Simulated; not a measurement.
Timings for CH7BOSn: HF and r²SCAN

CH7BOSn (SMILES B[O][SnH2][CH3]) has 11 atoms, and is taken here as neutral and with spin multiplicity 1. A run at the r²SCAN-D4/def2-SVP level (103 basis functions) needed 3.6 s, on 2 threads of an Intel Xeon at 2.5 GHz (Skylake/Cascade Lake). Every run below took under ten seconds.

Neighbour distances include: Sn–O 1.99 Å, Sn–C 2.16 Å, B–O 1.32 Å, Sn–H 1.68 to 1.70 Å. Single points, computed with an electronic-structure code. Each one ran with 2 threads of an Intel Xeon at 2.5 GHz (Skylake/Cascade Lake).

Method     Basis                     Energy (hartree)  Wall time  Notes
r²SCAN-D4  def2-SVP (103 functions)  −356.59031        3.6 s      no search from other starts; core potential
HF         STO-3G (49 functions)     −6103.07985       1.8 s

No ratio is drawn from the two times, since the runs differ in settings.

The r²SCAN-D4/def2-SVP run was launched with:
    dft run input.yaml --threads 2 --pin off --max-ram 4350MiB --events-out events.jsonl --progress --plain --runs-dir runs

Each time is the wall time of a single run on a shared host, where other jobs can slow it. The program was a development build of December 2026, and later builds may differ in speed. Unless noted, its times include a search for a lower state from other starts. The results hold for the settings shown, and need not be converged.
